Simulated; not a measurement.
# Timings for Ba13Sr3S16: PBEsol and HSE06

The system is a periodic cell of composition Ba13Sr3S16. A run at the HSE06 level (64 atoms, 1×1×1 k mesh) finished in 25 s, on one NVIDIA GB200 GPU and 8 threads of an Arm Neoverse V2. Every run below took under a minute.

Cell: 64 atoms, space group P1, edges of 12.537 Å, angles of 90°, 30.79 Å³ per atom. Single point with forces, populations and analysis of states, computed with an electronic-structure code. Settings: plane waves to 420 eV with PAW; a 1×1×1 k mesh; no spin polarisation. HSE06 took 25 s on one NVIDIA GB200 GPU and 8 threads of an Arm Neoverse V2. Result: gap 3.07 eV, largest force 0.027 eV/Å.

Starting cell: 64 atoms, space group P1, edges of 12.526 Å, angles of 90°, 30.71 Å³ per atom. Relaxation of the atoms and part of the cell, computed with an electronic-structure code. Further output: populations. Settings: plane waves to 420 eV with PAW; a 1×1×1 shifted k mesh; no spin polarisation; symmetry off. PBEsol took 6.3 s on one NVIDIA GB200 GPU and 8 threads of an Arm Neoverse V2. Result: relaxed volume 30.79 Å³/atom, gap 2.65 eV.

The HSE06 run was launched with `dft run in.yaml --threads 8 --pin off --max-ram 118750MiB --runs-dir r --events-out ev --progress --plain --backend cuda --devices 0, --max-vram 170GiB`.

Times are wall-clock times, each measured once on a shared host, where other jobs can slow it. Other jobs may have used the GPU too. The times of the program are those of a development build of December 2026. Gaps are read on the k mesh, which can miss the band edges. Results belong to these settings; their convergence is not shown here.
